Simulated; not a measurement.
# AlH2Cl: results and run times by method

AlH2Cl has 4 atoms, and is taken here as neutral and with spin multiplicity 1. A geometry optimisation at the B3LYP-D4/def2-mTZVP level (50 basis functions) took 8.3 s, on 1 thread of an Intel Xeon 6975P-C (Granite Rapids). Every run below took under ten seconds.

Neighbour distances at the start: Cl–H 1.34 Å, Al–H 1.66 Å. No bond of normal length joins AlH and HCl, which come within 2.76 Å. Geometry optimisation, computed with an electronic-structure code. Settings: def2-mTZVP (50 functions). B3LYP-D4 took 8.3 s on 1 thread of an Intel Xeon 6975P-C (Granite Rapids). Result: energy −703.83346 hartree, dipole 2.67 D.

Neighbour distances at the start: Cl–H 1.34 Å, Al–H 1.69 Å. No bond of normal length joins AlH and HCl, which come within 2.76 Å. Geometry optimisation, run with an electronic-structure code. Settings: def2-SVP (46 functions). revPBE-D4 took 6.5 s on 1 thread of an Arm Neoverse V1. Result: energy −703.42359 hartree, dipole 0.81 D.

The B3LYP-D4/def2-mTZVP run was launched with `dft run input.yaml --threads 1 --pin off --max-ram 2048MiB --backend cpu --events-out ev --progress --plain --runs-dir out`.

Times are wall-clock times, each measured once on a shared host, where other jobs can slow it. The program was a development build of December 2026, and later builds may differ in speed. Unless noted, its times include a search for a lower state from other starts. The results hold for the settings shown, and need not be converged.
